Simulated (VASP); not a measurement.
# What LDA and r²SCAN cost for CO

The system is a periodic cell of composition CO. A run at the r²SCAN level (2 atoms, 1×1×1 k mesh) took 22 min in VASP, with 1 MPI rank on an Intel Xeon Platinum 8559C (Emerald Rapids).

Cell: 2 atoms, edges of 15.000, 15.500 and 16.000 Å, angles of 90°. Single points with forces and stress, run with VASP 6.6.1. Settings: plane waves to 520 eV with PAW (C, O); a 1×1×1 k mesh; no spin polarisation; symmetry off.

| Method | Gap (eV) | Largest force (eV/Å) | Wall time | Hardware | Notes |
| --- | --- | --- | --- | --- | --- |
| LDA | 6.86 | 1.161 | 2.2 min | 1 MPI rank, Intel Xeon Platinum 8259CL (Cascade Lake) |  |
| r²SCAN | 7.83 | 1.068 | 22 min | 1 MPI rank, Intel Xeon Platinum 8559C (Emerald Rapids) | also fields on a grid |

No cost ratio is given, since the runs differ in hardware and settings. From LDA to r²SCAN the gap goes from 6.86 to 7.83 eV. The forces show that the atoms are well away from equilibrium. The time of r²SCAN includes a first step with PBE, which took 2.3 min.

Each step of the r²SCAN run was launched with `mpirun -np 1 vasp_gam > vasp.out`.

Each time is the wall time of a single run on a shared host, where other jobs can slow it. Gaps lie between the cell's highest filled and lowest empty level on the k mesh. The results hold for the settings shown, and need not be converged.
